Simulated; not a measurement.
# What PBE and r²SCAN cost for K2In3H

The system is a crystal of composition K2In3H. A run at the r²SCAN level (12 atoms, 10×10×2 k mesh) needed 9.9 min, on 1 thread of an Intel Xeon Platinum 8559C (Emerald Rapids).

Cell: 12 atoms, space group P4/nmm, edges of 3.522, 3.522 and 27.067 Å, angles of 90°, 27.98 Å³ per atom. Single points with forces, stress, bands on a path, DOS, populations and fields on a grid, computed with an electronic-structure code. Settings: a 10×10×2 k mesh; no spin polarisation. Each run used 1 thread of an Intel Xeon Platinum 8559C (Emerald Rapids).

| Method | Basis | Gap (eV) | Pressure (GPa) | Largest force (eV/Å) | Wall time |
| --- | --- | --- | --- | --- | --- |
| PBE | PAW, 420 eV | none | 0.0 | 0.006 | 7.8 min |
| r²SCAN | PAW, 500 eV | none | −1.0 | 0.131 | 9.9 min |

No ratio is drawn from the two times, since the runs differ in settings.

The r²SCAN run was launched with `dft run input.yaml --threads 1 --pin off --max-ram 2560MiB --backend cpu --events-out ev --progress --plain --runs-dir out`.

Times are wall-clock times, each measured once on a host shared with other jobs, which makes it rough. The program was a development build of December 2026, and later builds may differ in speed. The results hold for the settings shown, and need not be converged.
